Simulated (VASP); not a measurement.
What PBEsol and HSE06 cost for Si8Cl4

The system is a slab of composition Si8Cl4. A run at the HSE06 level (12 atoms, 4×3×1 k mesh) needed 24 min in VASP, with 4 MPI ranks on an Intel Xeon Platinum 8375C (Ice Lake).

Cell: 12 atoms, edges of 3.842, 5.433 and 21.262 Å, angles of 90°. Single points with forces and stress, computed with VASP 6.6.1. Settings: plane waves to 400 eV with PAW (Cl, Si); no spin polarisation.

Method  k mesh  Gap (eV)  Largest force (eV/Å)  Wall time  Hardware                                           Notes
PBEsol  6×4×1   0.87      0.052                 3.9 min    1 MPI rank, AMD EPYC (Zen 5)
HSE06   4×3×1   1.66      0.252                 24 min     4 MPI ranks, Intel Xeon Platinum 8375C (Ice Lake)  PRECFOCK = Fast

No ratio is drawn from the two times, since the runs differ in hardware and settings. The time of HSE06 includes a first step with PBE, which took 1.8 min.

Each step of the HSE06 run was launched with:
    mpirun -np 4 vasp_std > vasp.out

Each time is the wall time of a single run on a shared host, where other jobs can slow it. Gaps lie between the cell's highest filled and lowest empty level on the k mesh. Results belong to these settings; their convergence is not shown here.
